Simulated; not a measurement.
# Timings for CH3GaN: PBE, PBE0 and more

CH3GaN has 6 atoms, and is taken here with a charge of −1 and with spin multiplicity 3, which need not be its ground state. A run at the PBE0-D4/def2-TZVPD level (155 basis functions) finished in 7.5 s, on 4 threads of an Arm Neoverse V1.

Neighbour distances: Ga–C 2.04 Å, C–N 1.17 Å, Ga–H 1.61 Å. Single points, computed with an electronic-structure code. Settings: def2-TZVPD (155 functions); unrestricted; no search from other starts. Each run used 4 threads of an Arm Neoverse V1.

| Method | Energy (hartree) | Wall time | Notes |
| --- | --- | --- | --- |
| PBE-D4 | −2018.98516 | 4.4 s | started from an earlier run |
| r²SCAN-D4 | −2019.31912 | 10 s | started from an earlier run |
| PBE0-D4 | −2019.01234 | 7.5 s |  |

No ratio to PBE-D4 is drawn for r²SCAN-D4 or PBE0-D4, because of different settings or a start from an earlier run. The highest filled level lies above zero in at least one run, where the extra charge is then held only by the finite basis.

The PBE0-D4 run was launched with `dft run in.yaml --threads 4 --pin off --events-out ev --progress --plain --max-ram 3916MiB`.

Each time is the wall time of a single run on a host shared with other jobs, which makes it rough. The times of the program are those of a development build of December 2026. The results hold for the settings shown, and need not be converged.
